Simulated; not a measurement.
# What PBE and CCSD(T) cost for CH2AgF2

CH2AgF2 (SMILES FCF.[Ag+]) has 6 atoms, and is taken here with a charge of +1 and with spin multiplicity 1. A run at the CCSD(T)/def2-TZVPPD level (207 basis functions) needed 2.6 min, on 4 threads of an Arm Neoverse V1.

Neighbour distances: C–F 1.37 Å, C–H 1.09 Å. No bond of normal length joins Ag and CH2F2, which come within 2.61 Å. Single points, run with an electronic-structure code. Settings: def2-TZVPPD (207 functions); core potential. Each one ran with 4 threads of an Arm Neoverse V1.

| Method | Energy (hartree) | Correlation energy (hartree) | HOMO–LUMO gap (eV) | Wall time | Notes |
| --- | --- | --- | --- | --- | --- |
| PBE-D4 | −385.58165 | – | – | 1.7 s |  |
| r²SCAN-D4 | −385.75300 | – | – | 3.4 s |  |
| B3LYP-D4 | −385.87338 | – | – | 2.6 s |  |
| PBE0-D4 | −385.57550 | – | 6.27 | 2.3 s |  |
| ωB97M-V | −385.68928 | – | – | 8.0 s |  |
| CCSD(T) | −385.23726 | −1.32002 | – | 2.6 min | 3 frozen orbitals |

On like hardware and at like settings, r²SCAN-D4 took about 2.0 times as long as PBE-D4, ωB97M-V about 4.7 times and CCSD(T) about 92 times.

The CCSD(T) run was launched with `dft run in.yaml --threads 4 --pin off --events-out ev --progress --plain --max-ram 9574MiB`.

Each time is the wall time of a single run on a shared host, where other jobs can slow it. The times of the program are those of a development build of December 2026. Unless noted, its times include a search for a lower state from other starts. The results hold for the settings shown, and need not be converged.
